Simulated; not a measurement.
The cost of calculations on C2H7FSi2

C2H7FSi2 has 12 atoms, and is taken here with a charge of −1 and with spin multiplicity 2. A run at the PBE-QIDH/def2-TZVPD level (263 basis functions) finished in 2.5 min, on 4 threads of an Arm Neoverse V1.

Neighbour distances include: Si–Si 2.32 Å, Si–F 1.60 Å, Si–C 1.83 Å, C–C 1.56 Å. Single points with forces, run with an electronic-structure code. Settings: def2-TZVPD (263 functions); unrestricted. Each one ran with 4 threads of an Arm Neoverse V1.

Method    Energy (hartree)  Wall time  Notes
revPBE    −759.15488        31 s
PBE-QIDH  −758.68789        2.5 min    13 frozen orbitals

No cost ratio is given, since the runs differ in settings.

The PBE-QIDH run was launched with:
    dft run in.yaml --threads 4 --pin off --events-out ev --progress --plain --max-ram 10444MiB

Each time is the wall time of a single run on a shared host, where other jobs can slow it. The program was a development build of December 2026, and later builds may differ in speed. Unless noted, its times include a search for a lower state from other starts. The results hold for the settings shown, and need not be converged.
